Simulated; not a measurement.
# What PBE and PBE0 cost for B3Sb3

B3Sb3 has 6 atoms, and is taken here with a charge of −1 and with spin multiplicity 2. A run at the PBE0-D4/def2-TZVPD level (279 basis functions) needed 37 s, on 4 threads of an Arm Neoverse V2. Every run below took under a minute.

Neighbour distances: Sb–Sb 2.93 Å, B–Sb 2.18 to 2.46 Å, B–B 1.55 to 1.75 Å. Single points, run with an electronic-structure code. Settings: def2-TZVPD (279 functions); unrestricted; no search from other starts; core potential. Each run used 4 threads of an Arm Neoverse V2.

| Method | Energy (hartree) | Wall time | Notes |
| --- | --- | --- | --- |
| PBE-D4 | −795.27328 | 13 s | started from an earlier run |
| HF | −791.80472 | 36 s | started from an earlier run |
| PBE0-D4 | −795.30654 | 37 s |  |

No ratio to PBE-D4 is drawn for PBE0-D4, since the runs differ in settings. The highest filled level lies above zero in at least one run, where the extra charge is then held only by the finite basis.

The PBE0-D4 run was launched with `dft run in.yaml --threads 4 --pin off --events-out ev --progress --plain --max-ram 4787MiB`.

Times are wall-clock times, each measured once on a shared host, where other jobs can slow it. The program was a development build of December 2026, and later builds may differ in speed. Results belong to these settings; their convergence is not shown here.
